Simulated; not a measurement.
What PBE and HSE06 cost for Bi4Te3

The system is a crystal of composition Bi4Te3. A run at the HSE06 level (7 atoms, 4×4×4 k mesh) took 6.9 min, on 4 threads of an Arm Neoverse V1.

Cell: 7 atoms, space group R-3m, edges of 14.446 Å, angles of 17.7°, 34.83 Å³ per atom. Single points with forces and stress, computed with an electronic-structure code. Settings: no spin polarisation.

Method  Basis        k mesh  Gap (eV)  Pressure (GPa)  Largest force (eV/Å)  Wall time  Hardware                                            Notes
PBE     PAW, 420 eV  6×6×6   none      1.6             0.218                 13 s       4 threads, Arm Neoverse V1                          also bands on a path
r²SCAN  PAW, 500 eV  6×6×6   0.34      0.9             0.024                 19 s       4 threads, Arm Neoverse V1                          also bands on a path
HSE06   PAW, 420 eV  4×4×4   0.47      −0.1            0.145                 6.9 min    4 threads, Arm Neoverse V1                          also bands on a path
HSE06   PAW, 420 eV  4×4×4   0.47      −0.1            0.145                 3.1 min    1 × NVIDIA H100 + 2 threads, AMD EPYC 7R13 (Zen 3)  also bands on a path
PBE0    PAW, 420 eV  4×4×4   0.93      −0.1            0.203                 2.2 min    4 threads, Arm Neoverse V1

No ratio to PBE is drawn for the higher levels, since the runs differ in hardware or settings.

Starting cell: 7 atoms, space group R-3m, edges of 14.197 Å, angles of 18°, 34.22 Å³ per atom. Relaxations of cell and atoms, computed with an electronic-structure code. Settings: a 7×7×7 k mesh; no spin polarisation. Each one ran with 2 threads of an AMD EPYC 9R45 (Zen 5).

Method  Basis                         Relaxed volume (Å³/atom)  Gap (eV)  Wall time
PBE     PAW (an earlier set), 420 eV  36.01                     0.26      49 s
r²SCAN  PAW (an earlier set), 500 eV  35.99                     0.36      2.0 min

No cost ratio is given, since the runs differ in settings.

The HSE06 (CPU) run was launched with:
    dft run input.yaml --threads 4 --pin off --max-ram 7372MiB --backend cpu --events-out ev --progress --plain --runs-dir out

Times are wall-clock times, each measured once on a shared host, where other jobs can slow it. Other jobs may have used the GPU too. The program was a development build of December 2026, and later builds may differ in speed. Gaps are read on the k mesh, which can miss the band edges. The results hold for the settings shown, and need not be converged.
